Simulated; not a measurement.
# What PBE and CCSD(T) cost for SiAsH

SiAsH has 3 atoms, and is taken here with a charge of +1 and with spin multiplicity 2. A run at the CCSD(T)/def2-TZVPP level (104 basis functions) took 22 s, on one NVIDIA H100 GPU and 2 threads of an AMD EPYC 7R13 (Zen 3). Every run below took under five minutes.

Neighbour distances: Si–As 2.38 Å, As–H 1.53 Å. Single points, computed with an electronic-structure code.

| Method | Basis | Energy (hartree) | Correlation energy (hartree) | Wall time | Hardware | Notes |
| --- | --- | --- | --- | --- | --- | --- |
| PBE | cc-pVDZ (50 functions) | −2525.08578 | – | 6.0 s | 1 thread, Intel Xeon Platinum 8259CL (Cascade Lake) | unrestricted |
| B97M-V | cc-pVDZ (50 functions) | −2525.07696 | – | 12 s | 1 thread, Intel Xeon Platinum 8259CL (Cascade Lake) | unrestricted |
| r²SCAN | cc-pVDZ (50 functions) | −2525.52232 | – | 11 s | 1 thread, Intel Xeon Platinum 8259CL (Cascade Lake) | unrestricted; also forces |
| HF | cc-pVDZ (50 functions) | −2523.35504 | – | 12 s | 1 thread, Intel Xeon Platinum 8259CL (Cascade Lake) | unrestricted |
| B3LYP | cc-pVDZ (50 functions) | −2525.63094 | – | 3.0 s | 1 thread, Intel Xeon Platinum 8259CL (Cascade Lake) | unrestricted |
| r²SCANh | cc-pVDZ (50 functions) | −2525.51491 | – | 15 s | 1 thread, Intel Xeon Platinum 8259CL (Cascade Lake) | unrestricted |
| ωB97M-V | cc-pVDZ (50 functions) | −2525.42766 | – | 23 s | 1 thread, Intel Xeon Platinum 8259CL (Cascade Lake) | unrestricted; also forces |
| B2PLYP | cc-pVDZ (50 functions) | −2525.02503 | – | 10 s | 1 thread, Intel Xeon Platinum 8259CL (Cascade Lake) | 19 frozen orbitals; unrestricted |
| MP2 | cc-pVDZ (50 functions) | −2523.49937 | −0.14765 | 14 s | 1 thread, Intel Xeon Platinum 8259CL (Cascade Lake) | 19 frozen orbitals; restricted open-shell |
| RPA@PBE | cc-pVDZ (50 functions) | −2523.63055 | −0.30396 | 9.0 s | 1 thread, Intel Xeon Platinum 8259CL (Cascade Lake) | 19 frozen orbitals; unrestricted |
| CCSD(T) | cc-pVDZ (50 functions) | −2523.54281 | −0.18805 | 51 s | 1 thread, Intel Xeon Platinum 8259CL (Cascade Lake) | 19 frozen orbitals; unrestricted; also forces |
| CCSD(T) | def2-TZVPP (104 functions) | −2523.61664 | −0.22963 | 22 s | 1 × NVIDIA H100 + 2 threads, AMD EPYC 7R13 (Zen 3) | 19 frozen orbitals; restricted open-shell |
| CCSDT | STO-3G (28 functions) | −2495.30806 | −0.08295 | 9.0 s | 1 thread, Intel Xeon Platinum 8259CL (Cascade Lake) | 19 frozen orbitals; unrestricted |
| CCSDT(Q) | cc-pVDZ (50 functions) | −2523.54502 | −0.19026 | 70 s | 1 thread, Intel Xeon Platinum 8259CL (Cascade Lake) | 19 frozen orbitals; unrestricted |

No ratio to PBE/cc-pVDZ is drawn for the higher levels, because of different hardware or settings or searches for a lower state. ⟨S²⟩ of the unrestricted determinant reaches 0.94, against 0.75 for a pure spin state. CCSDT(Q)/cc-pVDZ lies 2.21 millihartree below CCSD(T)/cc-pVDZ. The T1 diagnostic reaches 0.070, so coupled cluster is less dependable here than usual. A busy host probably lengthened the run of CCSD(T)/def2-TZVPP.

Another geometry was used too. Neighbour distances: Si–As 2.15 Å, As–H 1.62 Å. Single points, computed with an electronic-structure code.

| Method | Basis | Energy (hartree) | Correlation energy (hartree) | Wall time | Hardware | Notes |
| --- | --- | --- | --- | --- | --- | --- |
| PBE | def2-QZVPP (189 functions) | −2525.18273 | – | 25 s | 1 thread, Arm Neoverse V1 | unrestricted |
| CCSDTQ | cc-pVDZ (50 functions) | −2523.53738 | −0.19481 | 40 s | 1 × NVIDIA H100 + 2 threads, AMD EPYC 7R13 (Zen 3) | 19 frozen orbitals; restricted open-shell |

No cost ratio is given, since the runs differ in hardware and settings.

The CCSD(T)/def2-TZVPP run was launched with `dft run in.yaml --threads 2 --pin off --events-out ev --progress --plain --max-ram 24576MiB --backend cuda --devices 0, --max-vram 18GiB`.

Each time is the wall time of a single run on a shared host, where other jobs can slow it. Other jobs may have used the GPU too. The times of the program are those of a development build of December 2026. Unless noted, its times include a search for a lower state from other starts. Results belong to these settings; their convergence is not shown here.
